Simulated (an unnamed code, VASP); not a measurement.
# AuBr at 2 levels of theory: results, times and hardware

The system is a crystal of composition AuBr. A run at the HSE06 level (2 atoms, 3×3×3 k mesh) finished in 75 s in VASP, with 1 MPI rank on an AMD EPYC 7R13 (Zen 3).

Cell: 2 atoms, space group F-43m, edges of 4.301 Å, angles of 60°, 28.14 Å³ per atom. Single point, computed with VASP 6.6.1. Settings: plane waves to 400 eV with PAW (Au, Br); a 3×3×3 k mesh; no spin polarisation. HSE06 took 75 s with 1 MPI rank on an AMD EPYC 7R13 (Zen 3). Result: gap 0.38 eV, pressure 3.4 GPa.

The time of HSE06 includes a first step with PBE, which took 3.5 s. A busy host probably lengthened the run of HSE06.

Starting cell: 2 atoms, space group F-43m, edges of 4.372 Å, angles of 60°, 29.55 Å³ per atom. Relaxation of cell and atoms, computed with the unnamed code. Settings: plane waves to 420 eV with PAW; a 16×16×16 k mesh; no spin polarisation; PBE. Result: relaxed volume 30.59 Å³/atom, no gap.

Each step of the HSE06 run was launched with `mpirun -np 1 vasp_std > vasp.out`.

Times are wall-clock times, each measured once on a shared host, where other jobs can slow it. Gaps are read on the k mesh, which can miss the band edges. The results hold for the settings shown, and need not be converged.
